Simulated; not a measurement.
# Ga3Sn at 2 levels of theory: results, times and hardware

The system is a crystal of composition Ga3Sn. A relaxation of cell and atoms at the r²SCAN level (4 atoms, 6×6×4 k mesh) needed 61 s, on 1 thread of a virtual AMD Turin (Zen 5).

Starting cell: 4 atoms, space group P6/mmm, edges of 4.519, 4.519 and 4.769 Å, angles of 90°, 90° and 120°, 21.09 Å³ per atom. Relaxations of cell and atoms, computed with an electronic-structure code. Settings: a 6×6×4 k mesh; no spin polarisation.

| Method | Basis | Relaxed volume (Å³/atom) | Gap (eV) | Wall time | Hardware |
| --- | --- | --- | --- | --- | --- |
| PBE | PAW, 420 eV | 32.31 | none | 26 s | 1 thread, Intel Xeon 6975P-C (Granite Rapids) |
| r²SCAN | PAW, 500 eV | 30.73 | none | 61 s | 1 thread, virtual AMD Turin (Zen 5) |

No ratio is drawn from the two times, since the runs differ in hardware and settings.

The r²SCAN run was launched with `dft run input.yaml --threads 1 --pin off --max-ram 3072MiB --backend cpu --events-out ev --progress --plain --runs-dir out`.

Each time is the wall time of a single run on a shared host, where other jobs can slow it. The program was a development build of December 2026, and later builds may differ in speed. Results belong to these settings; their convergence is not shown here.
